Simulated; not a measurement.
The cost of calculations on C6H3BrN2

C6H3BrN2 (SMILES C#Cc1ncncc1Br) has 12 atoms, and is taken here as neutral and with spin multiplicity 1. A run at the CCSD(T)/def2-SVP level (159 basis functions) finished in 78 s, on 2 threads of an Intel Xeon Platinum 8488C (Sapphire Rapids).

Neighbour distances: C–Br 1.89 Å, C–N 1.34 to 1.35 Å, C–C 1.22 to 1.43 Å, C–H 1.08 to 1.10 Å. Single points, computed with an electronic-structure code. Each run used 2 threads of an Intel Xeon Platinum 8488C (Sapphire Rapids).

Method   Basis                       Energy (hartree)  Correlation energy (hartree)  Wall time  Notes
MP2      def2-TZVPP (338 functions)  −2911.88518       −1.58393                      22 s       17 frozen orbitals
CCSD(T)  def2-SVP (159 functions)    −2910.99777       −1.39148                      78 s       17 frozen orbitals

No ratio is drawn from the two times, since the runs differ in settings.

Another geometry was used too. Neighbour distances: C–Br 1.89 Å, C–N 1.32 to 1.33 Å, C–C 1.20 to 1.41 Å, C–H 1.05 to 1.08 Å. Single point, run with an electronic-structure code. Settings: def2-SVP (159 functions); no search from other starts. r²SCAN-D4 took 2.6 s on 2 threads of an Intel Xeon Platinum 8488C (Sapphire Rapids). Result: energy −2913.25503 hartree, HOMO–LUMO gap 3.54 eV.

The CCSD(T)/def2-SVP run was launched with:
    dft run input.yaml --threads 2 --pin off --max-ram 5220MiB --events-out events.jsonl --progress --plain --runs-dir runs

Times are wall-clock times, each measured once on a host shared with other jobs, which makes it rough. The times of the program are those of a development build of December 2026. Unless noted, its times include a search for a lower state from other starts. The results hold for the settings shown, and need not be converged.
